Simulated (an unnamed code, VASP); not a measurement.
Timings for CaMoO4: PBE, HSE06 and more

The system is a crystal of composition CaMoO4. A run at the HSE06 level (12 atoms, 4×4×4 k mesh) needed 2.6 min in the unnamed code, on 4 threads of an Arm Neoverse V2.

Cell: 12 atoms, space group I4_1/a, edges of 6.785 Å, angles of 134.7°, 134.7° and 66°, 12.95 Å³ per atom. Single points with forces, stress and bands on a path, computed with the unnamed code. Settings: no spin polarisation. Each run used 4 threads of an Arm Neoverse V2.

Method  Basis        k mesh  Gap (eV)  Pressure (GPa)  Largest force (eV/Å)  Wall time  Notes
PBE     PAW, 420 eV  8×8×8   3.44      4.4             0.333                 13 s
r²SCAN  PAW, 500 eV  8×8×8   3.81      0.0             0.003                 24 s       also fields on a grid
HF      PAW, 420 eV  4×4×4   13.29     −5.9            2.394                 3.0 min
HSE06   PAW, 420 eV  4×4×4   4.88      −2.0            0.698                 2.6 min
PBE0    PAW, 420 eV  4×4×4   5.66      −2.1            0.693                 2.7 min    also fields on a grid

At the same numerical settings on the same kind of machine, HSE06 took about 0.87 times as long as HF. A ratio under one can come from fewer iterations or a quieter host. No ratio to HF is drawn for PBE0, since the runs differ in settings.

Starting cell: 12 atoms, space group I4_1/a, edges of 6.804 Å, angles of 134.9°, 134.9° and 65.8°, 12.99 Å³ per atom. Relaxation of cell and atoms, run with VASP 6.6.1. Settings: plane waves to 660 eV with PAW (Ca_sv, Mo_sv, O); a 2×2×2 k mesh; no spin polarisation. r²SCAN result: relaxed volume 12.99 Å³/atom, gap 3.78 eV.

r²SCAN includes a first relaxation with PBE.

The HSE06 run was launched with:
    dft run input.yaml --threads 4 --pin off --max-ram 7372MiB --backend cpu --events-out ev --progress --plain --runs-dir out

Times are wall-clock times, each measured once on a host shared with other jobs, which makes it rough. The unnamed code was a development build of December 2026, and later builds may differ in speed. Gaps are read on the k mesh, which can miss the band edges. The 2×2×2 mesh is coarse, and a denser one would cost more. Results belong to these settings; their convergence is not shown here.
